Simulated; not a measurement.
# GaCl2F: results and run times by method

GaCl2F has 4 atoms, and is taken here with a charge of −1 and with spin multiplicity 2. A run at the PBE0-D4/def2-TZVPD level (186 basis functions) took 5.0 s, on 4 threads of an Arm Neoverse V1, building on an earlier run. Every run below took under ten seconds.

Neighbour distances: Ga–Cl 2.11 Å, Ga–F 1.74 Å. Single points, run with an electronic-structure code. Settings: def2-TZVPD (186 functions); unrestricted; no search from other starts; started from an earlier run. Each one ran with 4 threads of an Arm Neoverse V1.

| Method | Energy (hartree) | Wall time |
| --- | --- | --- |
| PBE-D4 | −2944.59645 | 2.7 s |
| r²SCAN-D4 | −2945.23968 | 6.5 s |
| PBE0-D4 | −2944.70191 | 5.0 s |

No ratio to PBE-D4 is drawn for r²SCAN-D4 or PBE0-D4, because of a start from an earlier run. The highest filled level lies above zero in at least one run, where the extra charge is then held only by the finite basis.

The PBE0-D4 run was launched with `dft run in.yaml --threads 4 --pin off --events-out ev --progress --plain --max-ram 3916MiB`.

Each time is the wall time of a single run on a host shared with other jobs, which makes it rough. The program was a development build of December 2026, and later builds may differ in speed. Results belong to these settings; their convergence is not shown here.
